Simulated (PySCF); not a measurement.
# What PBE0 and B3LYP cost for C4H11NP

C4H11NP (SMILES CCN([PH-])CC) has 17 atoms, and is taken here with a charge of −1 and with spin multiplicity 1. A TDDFT calculation at the B3LYP/def2-SVPD level (212 basis functions) took 25 s in PySCF, on 1 thread of an Arm Neoverse V1. Every run below took under a minute.

Neighbour distances include: P–N 1.78 Å, C–N 1.44 to 1.45 Å, C–C 1.52 to 1.53 Å, P–H 1.37 Å. NMR calculation with field gradients and a triplet excitation, run with PySCF 2.14.0 (with in-house routines). Settings: pcSseg-1 (164 functions); density fitting. PBE0 took 17 s on 1 thread of an Arm Neoverse V2. Result: mean C shielding 149.3 ppm, mean H shielding 29.77 ppm, HOMO–LUMO gap 4.26 eV.

Another geometry was used too. Neighbour distances include: P–N 1.79 Å, C–N 1.43 to 1.51 Å, C–C 1.59 to 1.63 Å, P–H 1.44 Å. TDDFT calculation with polarisability, run with PySCF 2.14.0 (with in-house routines). Settings: def2-SVPD (212 functions); density fitting. B3LYP (5 singlets and 2 triplets) took 25 s on 1 thread of an Arm Neoverse V1. Result: lowest singlet excitation 2.32 eV, HOMO–LUMO gap 2.95 eV.

Times are wall-clock times, each measured once on a shared host, where other jobs can slow it. Results belong to these settings; their convergence is not shown here.
